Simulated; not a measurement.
HgZnTe2: results and run times by method

The system is a crystal of composition HgZnTe2. A run at the r²SCAN level (8 atoms, 6×6×6 k mesh) took 62 s, on 2 threads of an Arm Neoverse V2.

Cell: 8 atoms, space group I-42d, edges of 7.736 Å, angles of 131.5°, 131.5° and 71°, 31.77 Å³ per atom. Single points with forces, stress and bands on a path, computed with an electronic-structure code. Settings: a 6×6×6 k mesh; no spin polarisation. Each run used 2 threads of an Arm Neoverse V2.

Method  Basis        Gap (eV)  Pressure (GPa)  Wall time
PBE     PAW, 420 eV  0.14      1.4             33 s
r²SCAN  PAW, 500 eV  0.55      0.0             62 s

No ratio is drawn from the two times, since the runs differ in settings.

The r²SCAN run was launched with:
    dft run input.yaml --threads 2 --pin off --max-ram 3686MiB --backend cpu --events-out ev --progress --plain --runs-dir out

Times are wall-clock times, each measured once on a host shared with other jobs, which makes it rough. The times of the program are those of a development build of December 2026. Gaps are read on the k mesh, which can miss the band edges. Results belong to these settings; their convergence is not shown here.
